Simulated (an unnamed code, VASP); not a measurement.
# CsBBr4 at 2 levels of theory: results, times and hardware

The system is a crystal of composition CsBBr4. A relaxation of cell and atoms at the r²SCAN+rVV10 level (6 atoms, 4×4×4 k mesh) finished in 37 s in the unnamed code, on 2 threads of an AMD EPYC 7R13 (Zen 3).

Starting cell: 6 atoms, space group F-43m, edges of 6.330 Å, angles of 60°, 29.89 Å³ per atom. Relaxation of cell and atoms, run with the unnamed code. Settings: plane waves to 500 eV with PAW; a 4×4×4 k mesh; no spin polarisation. r²SCAN+rVV10 took 37 s on 2 threads of an AMD EPYC 7R13 (Zen 3). Result: relaxed volume 31.48 Å³/atom, no gap.

Another cell: 12 atoms, edges of 6.512, 5.949 and 12.887 Å, angles of 62.4°, 76.8° and 62.8°, 32.81 Å³ per atom. Single point with forces and stress, run with VASP 6.6.1. Settings: plane waves to 500 eV with PAW (B, Br, Cs_sv); a 4×4×4 k mesh; no spin polarisation; PBEsol, with 1 MPI rank on an Intel Xeon. Result: gap 4.64 eV, pressure 0.1 GPa, largest force 0.020 eV/Å.

The r²SCAN+rVV10 run was launched with `dft run input.yaml --threads 2 --pin off --max-ram 29491MiB --backend cpu --events-out ev --progress --plain --runs-dir out`.

Each time is the wall time of a single run on a host shared with other jobs, which makes it rough. The times of the unnamed code are those of a development build of December 2026. Gaps are read on the k mesh, which can miss the band edges. The results hold for the settings shown, and need not be converged.
